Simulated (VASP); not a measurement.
# PaO: results and run times by method

The system is a crystal of composition PaO. A run at the r²SCAN level (2 atoms, 12×12×12 k mesh) needed 4.9 min in VASP, with 1 MPI rank on an Intel Xeon Platinum 8375C (Ice Lake).

Cell: 2 atoms, space group Fm-3m, edges of 3.485 Å, angles of 60°, 14.96 Å³ per atom. Single points with populations, computed with VASP 6.6.1. Settings: spin-polarised.
- PBE (plane waves to 600 eV with PAW (O, Pa); 6×6×6 mesh): 22 s with 1 MPI rank on an AMD EPYC (Zen 5); no gap, pressure 0.1 GPa, net moment 0.65 μB
- r²SCAN (plane waves to 800 eV with PAW (O, Pa); 12×12×12 mesh): 4.9 min with 1 MPI rank on an Intel Xeon Platinum 8375C (Ice Lake); no gap, pressure −1.2 GPa, net moment 0.48 μB

No ratio is drawn from the two times, since the runs differ in hardware and settings. The time of r²SCAN includes a first step with PBE, which took 87 s.

Each step of the r²SCAN run was launched with `mpirun -np 1 vasp_std > vasp.out`.

Times are wall-clock times, each measured once on a shared host, where other jobs can slow it. Results belong to these settings; their convergence is not shown here.
